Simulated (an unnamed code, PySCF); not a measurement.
# The cost of calculations on C4H12BN

C4H12BN (SMILES CCNB(C)C) has 18 atoms, and is taken here as neutral and with spin multiplicity 1. A run at the CCSD(T)/def2-SVP level (144 basis functions) needed 26 s in the unnamed code, on 4 threads of an Arm Neoverse V1.

Neighbour distances include: C–N 1.45 Å, C–C 1.53 Å, B–N 1.39 Å, B–C 1.59 Å. NMR calculations, computed with PySCF 2.14.0 (with in-house routines). Settings: density fitting. Each run used 1 thread of an Arm Neoverse V1.
- OLYP (STO-3G, 42 functions; also field gradients): mean C shielding 210.7 ppm, mean H shielding 31.84 ppm, HOMO–LUMO gap 7.42 eV
- BHandHLYP (6-31++G**, 180 functions): mean C shielding 180.2 ppm, mean H shielding 30.78 ppm, HOMO–LUMO gap 8.78 eV
- PBE0 (def2-SVPD, 216 functions): mean C shielding 177.4 ppm, mean H shielding 30.59 ppm, HOMO–LUMO gap 7.83 eV

No ratio to OLYP/STO-3G is drawn for BHandHLYP/6-31++G** or PBE0/def2-SVPD, since the runs differ in settings.

Another geometry was used too. Neighbour distances include: C–N 1.44 Å, C–C 1.52 Å, B–N 1.40 Å, B–C 1.58 to 1.59 Å. Single points, run with the unnamed code. Each one ran with 4 threads of an Arm Neoverse V1.
- MP2 (def2-TZVPP, 354 functions; 6 frozen orbitals): 7.5 s; energy −238.76716 hartree, correlation energy −1.02438 hartree
- CCSD(T) (def2-SVP, 144 functions; 6 frozen orbitals): 26 s; energy −238.42561 hartree, correlation energy −0.94129 hartree

No ratio is drawn from the two times, since the runs differ in settings.

Neighbour distances include: C–N 1.45 Å, C–C 1.53 Å, B–N 1.39 Å, B–C 1.59 Å. Single point, computed with the unnamed code. Settings: def2-SVP (144 functions); no search from other starts. r²SCAN-D4 took 1.7 s on 4 threads of an Arm Neoverse V1. Result: energy −238.98513 hartree.

The CCSD(T)/def2-SVP run was launched with `dft run input.yaml --threads 4 --pin off --max-ram 7830MiB --events-out events.jsonl --progress --plain --runs-dir runs`.

Each time is the wall time of a single run on a shared host, where other jobs can slow it. The times of the unnamed code are those of a development build of December 2026. Unless noted, its times include a search for a lower state from other starts. Results belong to these settings; their convergence is not shown here.
